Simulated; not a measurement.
# C14H18F6MnO6: results and run times by method

C14H18F6MnO6 has 45 atoms, and is taken here with a charge of −1 and with spin multiplicity 7, which need not be its ground state. A run at the PBE0-D4/def2-TZVP level (959 basis functions) took 11 s, on one NVIDIA H100 GPU and 2 threads of an AMD EPYC 7R13 (Zen 3). Every run below took under a minute.

Neighbour distances include: Mn–O 2.08 to 2.36 Å, C–F 1.35 to 1.36 Å, C–O 1.27 to 1.44 Å, C–C 1.40 to 1.54 Å. Single points, run with an electronic-structure code. Settings: def2-TZVP (959 functions); unrestricted; no search from other starts; density fitting. Hardware for each run: one NVIDIA H100 GPU and 2 threads of an AMD EPYC 7R13 (Zen 3).

| Method | Energy (hartree) | Wall time | Notes |
| --- | --- | --- | --- |
| PBE-D4 | −2744.64319 | 8.5 s | started from an earlier run |
| r²SCAN-D4 | −2745.80322 | 11 s | started from an earlier run |
| PBE0-D4 | −2744.68813 | 11 s |  |

No ratio to PBE-D4 is drawn for r²SCAN-D4 or PBE0-D4, because of different settings or a start from an earlier run. The highest filled level lies above zero in at least one run, where the extra charge is then held only by the finite basis.

The PBE0-D4 run was launched with `dft run in.yaml --threads 2 --pin off --events-out ev --progress --plain --max-ram 31744MiB --backend cuda --devices 0, --max-vram 18GiB`.

Each time is the wall time of a single run on a host shared with other jobs, which makes it rough. Other jobs may have used the GPU too. The program was a development build of December 2026, and later builds may differ in speed. Results belong to these settings; their convergence is not shown here.
